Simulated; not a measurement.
Timings for SnSi2H3O: HF and r²SCAN

SnSi2H3O (SMILES O1[SiH]=[Sn][SiH2]1) has 7 atoms, and is taken here as neutral and with spin multiplicity 2. A run at the r²SCAN-D4/def2-SVP level (91 basis functions) needed 4.5 s, on 2 threads of an Intel Xeon Platinum 8259CL (Cascade Lake). Every run below took under ten seconds.

Neighbour distances: Sn–Si 2.53 to 2.62 Å, Si–O 1.61 to 1.71 Å, Si–H 1.46 to 1.47 Å. Single points, run with an electronic-structure code. Settings: unrestricted. Each run used 2 threads of an Intel Xeon Platinum 8259CL (Cascade Lake).

Method     Basis                    Energy (hartree)  Wall time  Notes
r²SCAN-D4  def2-SVP (91 functions)  −870.07565        4.5 s      no search from other starts; core potential
HF         STO-3G (53 functions)    −6610.05795       4.8 s

No cost ratio is given, since the runs differ in settings.

The r²SCAN-D4/def2-SVP run was launched with:
    dft run input.yaml --threads 2 --pin off --max-ram 4350MiB --events-out events.jsonl --progress --plain --runs-dir runs

Each time is the wall time of a single run on a shared host, where other jobs can slow it. The times of the program are those of a development build of December 2026. Unless noted, its times include a search for a lower state from other starts. Results belong to these settings; their convergence is not shown here.
